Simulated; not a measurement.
C4H9N: results and run times by method

C4H9N (SMILES C=C(C)CN) has 14 atoms, and is taken here as neutral and with spin multiplicity 1. A run at the CCSD(T)/def2-TZVPP level (281 basis functions) took 2.0 min, on 4 threads of an Intel Xeon Platinum 8488C (Sapphire Rapids). Every run below took under five minutes.

Neighbour distances: C–N 1.46 Å, C–C 1.33 to 1.50 Å, N–H 1.01 Å, C–H 1.08 to 1.10 Å. Single points, computed with an electronic-structure code. Hardware for each run: 4 threads of an Intel Xeon Platinum 8488C (Sapphire Rapids).

Method     Basis                       Energy (hartree)  Correlation energy (hartree)  HOMO–LUMO gap (eV)  Dipole (D)  Wall time  Notes
PBE-D4     def2-TZVPP (281 functions)  −212.37159        –                             4.84                1.05        2.0 s      also forces
r²SCAN-D4  def2-TZVPP (281 functions)  −212.52178        –                             5.44                1.06        3.0 s      also forces
B3LYP-D4   def2-TZVPP (281 functions)  −212.67808        –                             6.85                1.07        3.3 s      also forces
PBE0-D4    def2-TZVPP (281 functions)  −212.39970        –                             7.35                –           2.0 s
ωB97X-V    def2-TZVPP (281 functions)  −212.58929        –                             11.98               –           4.9 s
B2PLYP     def2-TZVPP (281 functions)  −212.45727        –                             –                   –           4.1 s      5 frozen orbitals
MP2        def2-QZVPP (555 functions)  −212.17907        −0.95042                      –                   –           23 s       5 frozen orbitals
CCSD(T)    def2-TZVPP (281 functions)  −212.19654        −0.97793                      –                   –           2.0 min    5 frozen orbitals

With matching settings and hardware, r²SCAN-D4/def2-TZVPP took about 1.5 times as long as PBE-D4/def2-TZVPP, and B3LYP-D4/def2-TZVPP about 1.7 times. No ratio to PBE-D4/def2-TZVPP is drawn for the other higher levels, since the runs differ in settings.

The CCSD(T)/def2-TZVPP run was launched with:
    dft run in.yaml --threads 4 --pin off --events-out ev --progress --plain --max-ram 10444MiB

Times are wall-clock times, each measured once on a shared host, where other jobs can slow it. The times of the program are those of a development build of December 2026. Unless noted, its times include a search for a lower state from other starts. The results hold for the settings shown, and need not be converged.
